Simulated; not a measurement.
# CH7BO: results and run times by method

CH7BO has 10 atoms, and is taken here with a charge of +1 and with spin multiplicity 2. A run at the CCSD(T)/def2-TZVPP level (191 basis functions) took 2.2 min, on 4 threads of an Arm Neoverse V1. Every run below took under five minutes.

Neighbour distances include: C–O 1.43 Å, B–O 1.64 Å, O–H 0.96 Å, C–H 1.09 Å. Single points, run with an electronic-structure code. Settings: unrestricted. Each run used 4 threads of an Arm Neoverse V1.

| Method | Basis | Energy (hartree) | Correlation energy (hartree) | Wall time | Notes |
| --- | --- | --- | --- | --- | --- |
| PBE-D4 | def2-TZVPP (191 functions) | −141.84752 | – | 4.1 s |  |
| r²SCAN-D4 | def2-TZVPP (191 functions) | −141.94804 | – | 8.0 s |  |
| B3LYP-D4 | def2-TZVPP (191 functions) | −142.04757 | – | 4.3 s |  |
| PBE0-D4 | def2-TZVPP (191 functions) | −141.85720 | – | 4.5 s |  |
| ωB97M-V | def2-TZVPP (191 functions) | −141.94208 | – | 22 s |  |
| B2PLYP | def2-TZVPP (191 functions) | −141.90220 | – | 8.5 s | 3 frozen orbitals |
| MP2 | def2-QZVPP (381 functions) | −141.71411 | −0.56599 | 40 s | 3 frozen orbitals |
| CCSD(T) | def2-TZVPP (191 functions) | −141.72846 | −0.58752 | 2.2 min | 3 frozen orbitals |

No ratio to PBE-D4/def2-TZVPP is drawn for the higher levels, because of different settings or searches for a lower state.

The CCSD(T)/def2-TZVPP run was launched with `dft run in.yaml --threads 4 --pin off --events-out ev --progress --plain --max-ram 10444MiB`.

Each time is the wall time of a single run on a shared host, where other jobs can slow it. The times of the program are those of a development build of December 2026. Unless noted, its times include a search for a lower state from other starts. Results belong to these settings; their convergence is not shown here.
